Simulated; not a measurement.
# The cost of calculations on C6H6O2

C6H6O2 (SMILES CC(=O)C=CC=C=O) has 14 atoms, and is taken here as neutral and with spin multiplicity 1. A run at the CCSD(T)/def2-SVP level (142 basis functions) needed 1.7 min, on 2 threads of an Intel Xeon at 2.5 GHz (Skylake/Cascade Lake). Every run below took under five minutes.

Neighbour distances: C–O 1.16 to 1.22 Å, C–C 1.33 to 1.52 Å, C–H 1.09 to 1.10 Å. Single points, computed with an electronic-structure code. Each one ran with 2 threads of an Intel Xeon at 2.5 GHz (Skylake/Cascade Lake).

| Method | Basis | Energy (hartree) | Correlation energy (hartree) | Wall time | Notes |
| --- | --- | --- | --- | --- | --- |
| MP2 | def2-TZVPP (332 functions) | −381.93294 | −1.39962 | 39 s | 8 frozen orbitals |
| CCSD(T) | def2-SVP (142 functions) | −381.32552 | −1.23213 | 1.7 min | 8 frozen orbitals |

No ratio is drawn from the two times, since the runs differ in settings.

Another geometry was used too. Neighbour distances: C–O 1.16 to 1.22 Å, C–C 1.30 to 1.51 Å, C–H 1.08 to 1.09 Å. Single point, computed with an electronic-structure code. Settings: def2-SVP (142 functions); no search from other starts. r²SCAN-D4 took 5.4 s on 2 threads of an Intel Xeon at 2.5 GHz (Skylake/Cascade Lake). Result: energy −382.16102 hartree, HOMO–LUMO gap 3.42 eV.

The CCSD(T)/def2-SVP run was launched with `dft run input.yaml --threads 2 --pin off --max-ram 5220MiB --events-out events.jsonl --progress --plain --runs-dir runs`.

Each time is the wall time of a single run on a host shared with other jobs, which makes it rough. The times of the program are those of a development build of December 2026. Unless noted, its times include a search for a lower state from other starts. The results hold for the settings shown, and need not be converged.
